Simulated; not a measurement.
# How long does r²SCAN take for C2HMgN?

C2HMgN has 5 atoms, and is taken here as neutral and with spin multiplicity 1. A run at the r²SCAN-D4/def2-SVP level (65 basis functions) took 1.6 s, on 1 thread of an Arm Neoverse V2. Every run below took under ten seconds.

Neighbour distances include: Mg–N 1.98 Å, Mg–C 2.09 to 2.65 Å, C–N 1.22 Å, C–C 1.43 Å. Single points, computed with an electronic-structure code. Hardware for each run: 1 thread of an Arm Neoverse V2.

| Method | Basis | Energy (hartree) | Wall time | Notes |
| --- | --- | --- | --- | --- |
| r²SCAN-D4 | def2-SVP (65 functions) | −331.17467 | 1.6 s | no search from other starts |
| HF | STO-3G (25 functions) | −325.97288 | 0.10 s |  |

No cost ratio is given, since the runs differ in settings.

The r²SCAN-D4/def2-SVP run was launched with `dft run input.yaml --threads 1 --pin off --max-ram 2610MiB --events-out events.jsonl --progress --plain --runs-dir runs`.

Times are wall-clock times, each measured once on a shared host, where other jobs can slow it. The program was a development build of December 2026, and later builds may differ in speed. Unless noted, its times include a search for a lower state from other starts. Results belong to these settings; their convergence is not shown here.
